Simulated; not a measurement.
# CH5AlSn at 2 levels of theory: results, times and hardware

CH5AlSn (SMILES [CH3][Sn][AlH2]) has 8 atoms, and is taken here as neutral and with spin multiplicity 3, which need not be its ground state. A run at the r²SCAN-D4/def2-SVP level (83 basis functions) needed 5.7 s, on 1 thread of an Arm Neoverse V2.

Neighbour distances: Al–Sn 2.62 Å, Sn–C 2.26 Å, Al–H 1.57 Å, C–H 1.09 Å. Single points, run with an electronic-structure code. Settings: unrestricted. Each run used 1 thread of an Arm Neoverse V2.
- r²SCAN-D4 (def2-SVP, 83 functions; no search from other starts; core potential): 5.7 s; energy −497.68460 hartree
- HF (STO-3G, 46 functions): 0.91 s; energy −6242.57285 hartree

No cost ratio is given, since the runs differ in settings.

The r²SCAN-D4/def2-SVP run was launched with `dft run input.yaml --threads 1 --pin off --max-ram 2610MiB --events-out events.jsonl --progress --plain --runs-dir runs`.

Times are wall-clock times, each measured once on a shared host, where other jobs can slow it. The times of the program are those of a development build of December 2026. Unless noted, its times include a search for a lower state from other starts. The results hold for the settings shown, and need not be converged.
